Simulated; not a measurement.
# CH6BLiSi: results and run times by method

CH6BLiSi (SMILES [Li][B](C)[SiH3]) has 10 atoms, and is taken here as neutral and with spin multiplicity 1. A run at the CCSD(T)/def2-TZVPP level (207 basis functions) took 47 s, on 2 threads of an Arm Neoverse V2. Every run below took under a minute.

Neighbour distances include: B–Si 2.02 Å, B–C 1.57 Å, Li–B 2.20 Å, Si–H 1.50 Å. Single points, run with an electronic-structure code. Settings: def2-TZVPP (207 functions). Each one ran with 2 threads of an Arm Neoverse V2.

| Method | Energy (hartree) | Correlation energy (hartree) | HOMO–LUMO gap (eV) | Wall time | Notes |
| --- | --- | --- | --- | --- | --- |
| PBE-D4 | −363.26179 | – | – | 2.2 s |  |
| r²SCAN-D4 | −363.45997 | – | – | 4.7 s |  |
| B3LYP-D4 | −363.59077 | – | – | 2.8 s |  |
| PBE0-D4 | −363.31125 | – | 3.38 | 2.9 s |  |
| ωB97M-V | −363.45819 | – | – | 9.0 s |  |
| CCSD(T) | −362.91160 | −0.52329 | – | 47 s | 7 frozen orbitals |

With matching settings and hardware, r²SCAN-D4 took about 2.1 times as long as PBE-D4, ωB97M-V about 4.1 times and CCSD(T) about 21 times.

The CCSD(T) run was launched with `dft run in.yaml --threads 2 --pin off --events-out ev --progress --plain --max-ram 4352MiB`.

Times are wall-clock times, each measured once on a shared host, where other jobs can slow it. The program was a development build of December 2026, and later builds may differ in speed. Unless noted, its times include a search for a lower state from other starts. The results hold for the settings shown, and need not be converged.
